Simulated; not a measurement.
What PBE and r²SCAN cost for IrS2

The system is a crystal of composition IrS2. A run at the r²SCAN level (3 atoms, 12×12×8 k mesh) took 6.5 s, on 1 thread of an Intel Xeon 6975P-C (Granite Rapids). Every run below took under a minute.

Cell: 3 atoms, space group P-3m1, edges of 3.549, 3.549 and 4.978 Å, angles of 90°, 90° and 120°, 18.10 Å³ per atom. Single points with forces and stress, computed with an electronic-structure code. Settings: a 12×12×8 k mesh; no spin polarisation. Each run used 1 thread of an Intel Xeon 6975P-C (Granite Rapids).

Method  Basis        Gap (eV)  Pressure (GPa)  Largest force (eV/Å)  Wall time  Notes
PBE     PAW, 420 eV  none      0.0             0.000                 26 s       also bands on a path, DOS, Bader charges, populations and fields on a grid
r²SCAN  PAW, 500 eV  none      −2.3            0.101                 6.5 s

No cost ratio is given, since the runs differ in settings.

The r²SCAN run was launched with:
    dft run input.yaml --threads 1 --pin off --max-ram 2560MiB --backend cpu --events-out ev --progress --plain --runs-dir out

Times are wall-clock times, each measured once on a host shared with other jobs, which makes it rough. The times of the program are those of a development build of December 2026. Results belong to these settings; their convergence is not shown here.
